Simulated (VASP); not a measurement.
# SrZr2O5Cl: results and run times by method

The system is a supercell of composition SrZr2O5Cl with a charge of −1 per cell. A run at the r²SCAN level (9 atoms, 2×2×2 shifted k mesh) finished in 4.0 min in VASP, with 1 MPI rank on an AMD EPYC (Zen 5). Every run below took under five minutes.

Cell: 9 atoms, edges of 8.260, 4.130 and 4.130 Å, angles of 90°, 15.65 Å³ per atom. Single points with forces, stress and populations, run with VASP 6.6.1. Settings: a 2×2×2 shifted k mesh; spin-polarised.
- PBEsol (plane waves to 520 eV with PAW (Cl, O, Sr_sv, Zr_sv)): 66 s with 1 MPI rank on an AMD EPYC (Zen 5); largest force 8.596 eV/Å
- r²SCAN (plane waves to 580 eV with PAW (Cl, O, Sr_sv, Zr_sv); also fields on a grid): 4.0 min with 1 MPI rank on an AMD EPYC (Zen 5); largest force 8.864 eV/Å
- HF (plane waves to 520 eV with PAW (Cl, O, Sr_sv, Zr_sv); PRECFOCK = Fast): 4.2 min with 4 MPI ranks on an Intel Xeon Platinum 8488C (Sapphire Rapids); largest force 9.888 eV/Å

No ratio to PBEsol is drawn for r²SCAN, since the runs differ in settings. The forces show that the atoms are well away from equilibrium. The times of r²SCAN and HF include a first step with PBE, which took 71 s and 30 s. A busy host probably lengthened the run of HF.

Each step of the r²SCAN run was launched with `mpirun -np 1 vasp_std > vasp.out`.

Each time is the wall time of a single run on a shared host, where other jobs can slow it. The 2×2×2 mesh is coarse, and a denser one would cost more. The results hold for the settings shown, and need not be converged.
